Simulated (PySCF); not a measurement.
How long does PBE0 take for C6H9BGeO?

C6H9BGeO (SMILES [GeH3][O]C1=CC=CC=CB1) has 18 atoms, and is taken here as neutral and with spin multiplicity 1. An NMR calculation at the PBE0/pcSseg-1 level (222 basis functions) took 70 s in PySCF, on 1 thread of an Arm Neoverse N1.

Neighbour distances include: Ge–O 1.81 Å, C–O 1.34 Å, C–C 1.38 to 1.41 Å, B–C 1.51 to 1.54 Å. NMR calculations, computed with PySCF 2.14.0 (with in-house routines). Settings: pcSseg-1 (222 functions); density fitting. Hardware for each run: 1 thread of an Arm Neoverse N1.

Method  Mean C shielding (ppm)  Mean H shielding (ppm)  HOMO–LUMO gap (eV)  Wall time  Notes
PBE0    28.8                    24.34                   4.79                70 s       continuum solvent, tetrahydrofuran
WP04    19.3                    25.31                   3.90                70 s

No cost ratio is given, since the runs differ in settings.

Each time is the wall time of a single run on a host shared with other jobs, which makes it rough. Results belong to these settings; their convergence is not shown here.
